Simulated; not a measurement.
# How long does B2PLYP take for C8H5F3?

C8H5F3 has 16 atoms, and is taken here with a charge of +1 and with spin multiplicity 2. A run at the B2PLYP/def2-TZVPP level took 15 s, on 8 threads of an AMD EPYC 9R45 (Zen 5). Every run below took under a minute.

Neighbour distances: C–F 1.32 to 1.33 Å, C–C 1.34 to 1.50 Å, C–H 1.08 to 1.09 Å. Single points, computed with an electronic-structure code. Settings: def2-TZVPP; unrestricted. Each one ran with 8 threads of an AMD EPYC 9R45 (Zen 5).

| Method | Energy (hartree) | Wall time | Notes |
| --- | --- | --- | --- |
| LDA | −602.52519 | 2.2 s |  |
| PBE-D4 | −606.58553 | 3.2 s |  |
| r²SCAN-D4 | −606.95274 | 6.3 s |  |
| B3LYP-D4 | −607.26612 | 5.0 s |  |
| PBE0-D4 | −606.60167 | 7.4 s |  |
| ωB97M-V | −607.05304 | 14 s |  |
| B2PLYP | −606.81154 | 15 s | 11 frozen orbitals |

No ratio to PBE-D4 is drawn for the higher levels, because of searches for a lower state.

The B2PLYP run was launched with `dft run input.yaml --threads 8 --pin off --max-ram 22528MiB --backend cpu --events-out ev --progress --plain --runs-dir out`.

Times are wall-clock times, each measured once on a shared host, where other jobs can slow it. The program was a development build of December 2026, and later builds may differ in speed. Unless noted, its times include a search for a lower state from other starts. The results hold for the settings shown, and need not be converged.
